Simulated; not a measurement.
# C5H3FN2S: results and run times by method

C5H3FN2S (SMILES C#Cc1nc(CF)ns1) has 12 atoms, and is taken here as neutral and with spin multiplicity 1. A run at the r²SCAN-D4/def2-SVP level (145 basis functions) took 2.2 s, on 4 threads of an Arm Neoverse V1. Every run below took under ten seconds.

Neighbour distances include: N–S 1.62 Å, C–S 1.76 Å, C–F 1.37 Å, C–N 1.30 to 1.34 Å. Single points, computed with an electronic-structure code. Hardware for each run: 4 threads of an Arm Neoverse V1.
- r²SCAN-D4 (def2-SVP, 145 functions; no search from other starts): 2.2 s; energy −799.11881 hartree
- HF (STO-3G, 52 functions): 0.24 s; energy −787.34644 hartree

No ratio is drawn from the two times, since the runs differ in settings.

The r²SCAN-D4/def2-SVP run was launched with `dft run input.yaml --threads 4 --pin off --max-ram 7830MiB --events-out events.jsonl --progress --plain --runs-dir runs`.

Times are wall-clock times, each measured once on a shared host, where other jobs can slow it. The times of the program are those of a development build of December 2026. Unless noted, its times include a search for a lower state from other starts. Results belong to these settings; their convergence is not shown here.
